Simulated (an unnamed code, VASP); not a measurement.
# NaPt2 at 2 levels of theory: results, times and hardware

The system is a crystal of composition NaPt2. A relaxation of cell and atoms at the r²SCAN level (3 atoms, 12×12×12 k mesh) finished in 26 min in VASP, with 1 MPI rank on an Intel Xeon.

Starting cell: 3 atoms, space group P6/mmm, edges of 4.257, 4.257 and 4.125 Å, angles of 90°, 90° and 120°, 21.58 Å³ per atom. Relaxation of cell and atoms, run with VASP 6.6.1. Settings: plane waves to 600 eV with PAW (Na_pv, Pt); a 12×12×12 k mesh; no spin polarisation. r²SCAN took 26 min with 1 MPI rank on an Intel Xeon. Result: relaxed volume 21.46 Å³/atom, no gap.

The time of r²SCAN includes a first step with PBE, which took 67 s.

Starting cell: 3 atoms, space group P6/mmm, edges of 4.227, 4.227 and 3.337 Å, angles of 90°, 90° and 120°, 17.21 Å³ per atom. Relaxation of cell and atoms, run with the unnamed code. Settings: plane waves to 420 eV with PAW; a 6×6×6 k mesh; no spin polarisation; PBE. Result: relaxed volume 17.11 Å³/atom, no gap.

Each step of the r²SCAN run was launched with `mpirun -np 1 vasp_std > vasp.out`.

Each time is the wall time of a single run on a shared host, where other jobs can slow it. The unnamed code was a development build of December 2026. The results hold for the settings shown, and need not be converged.
